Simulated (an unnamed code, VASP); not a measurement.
# Timings for Zn18O17: r²SCAN

The system is a supercell of composition Zn18O17 with a charge of +2 per cell. A relaxation of the atoms at the r²SCAN level (35 atoms, 2×2×2 shifted k mesh) finished in 2.3 min in the unnamed code, on 8 threads of an Intel Xeon at 2.7 GHz.

Starting cell: 35 atoms, edges of 7.653 Å, angles of 78.7°, 12.15 Å³ per atom. Relaxation of the atoms, run with the unnamed code. Further output: fields on a grid. Settings: plane waves to 500 eV with PAW; a 2×2×2 shifted k mesh; no spin polarisation. r²SCAN took 2.3 min on 8 threads of an Intel Xeon at 2.7 GHz. Result: gap 2.02 eV.

Another structure of this composition: 35 atoms, edges of 7.648 Å, angles of 78.6°, 12.12 Å³ per atom. Single point with forces, stress, populations and fields on a grid, computed with VASP 6.6.1. Settings: plane waves to 520 eV with PAW (O, Zn); a 2×2×2 shifted k mesh; spin-polarised; PBEsol. Result: largest force 0.039 eV/Å.

The r²SCAN run was launched with `dft run input.yaml --threads 8 --pin off --max-ram 20480MiB --backend cpu --events-out ev --progress --plain --runs-dir out`.

Times are wall-clock times, each measured once on a shared host, where other jobs can slow it. The unnamed code was a development build of December 2026, and later builds may differ in speed. Gaps lie between the cell's highest filled and lowest empty level on the k mesh. The results hold for the settings shown, and need not be converged.
